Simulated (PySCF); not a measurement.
# What PBE and B3LYP cost for C4H6AlBr

C4H6AlBr (SMILES CC#C[CH2][AlH][Br]) has 12 atoms, and is taken here as neutral and with spin multiplicity 1. An NMR calculation at the B3LYP/pcSseg-1 level (163 basis functions) finished in 15 s in PySCF, on 1 thread of an Arm Neoverse V1. Every run below took under a minute.

Neighbour distances include: Al–Br 2.27 Å, Al–C 1.96 Å, C–C 1.21 to 1.45 Å, Al–H 1.58 Å. NMR calculations, computed with PySCF 2.14.0 (with in-house routines). Settings: pcSseg-1 (163 functions); density fitting. Each one ran with 1 thread of an Arm Neoverse V1.
- KT3: 21 s; mean C shielding 143.9 ppm, mean H shielding 28.94 ppm, HOMO–LUMO gap 3.57 eV
- PBE: 23 s; mean C shielding 138.4 ppm, mean H shielding 28.80 ppm, HOMO–LUMO gap 3.50 eV
- B3LYP: 15 s; mean C shielding 138.0 ppm, mean H shielding 29.10 ppm, HOMO–LUMO gap 4.99 eV
- CAM-B3LYP: 23 s; mean C shielding 140.9 ppm, mean H shielding 29.14 ppm, HOMO–LUMO gap 7.64 eV
- PBE0: 16 s; mean C shielding 142.5 ppm, mean H shielding 28.97 ppm, HOMO–LUMO gap 5.40 eV

On like hardware and at like settings, PBE0 took about 0.69 times as long as PBE. A ratio under one can come from fewer iterations or a quieter host.

Each time is the wall time of a single run on a shared host, where other jobs can slow it. Results belong to these settings; their convergence is not shown here.
